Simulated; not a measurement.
# What PBE and r²SCAN cost for KLaSiS4

The system is a crystal of composition KLaSiS4. A run at the r²SCAN level (14 atoms, 5×4×4 k mesh) finished in 2.7 min, on 1 thread of an Intel Xeon Platinum 8259CL (Cascade Lake). Every run below took under five minutes.

Cell: 14 atoms, space group P2_1, edges of 6.619, 6.693 and 8.696 Å, angles of 90°, 107.3° and 90°, 26.27 Å³ per atom. Single points with forces, stress, populations and field gradients, run with an electronic-structure code. Settings: a 5×4×4 k mesh; no spin polarisation. Each one ran with 1 thread of an Intel Xeon Platinum 8259CL (Cascade Lake).

| Method | Basis | Gap (eV) | Pressure (GPa) | Largest force (eV/Å) | Wall time | Notes |
| --- | --- | --- | --- | --- | --- | --- |
| PBE | PAW, 420 eV | 2.82 | 1.0 | 0.254 | 90 s | also fields on a grid |
| r²SCAN | PAW, 500 eV | 3.22 | 0.1 | 0.042 | 2.7 min |  |

No ratio is drawn from the two times, since the runs differ in settings.

The r²SCAN run was launched with `dft run input.yaml --threads 1 --pin off --max-ram 2560MiB --backend cpu --events-out ev --progress --plain --runs-dir out`.

Each time is the wall time of a single run on a host shared with other jobs, which makes it rough. The program was a development build of December 2026, and later builds may differ in speed. Gaps are read on the k mesh, which can miss the band edges. The results hold for the settings shown, and need not be converged.
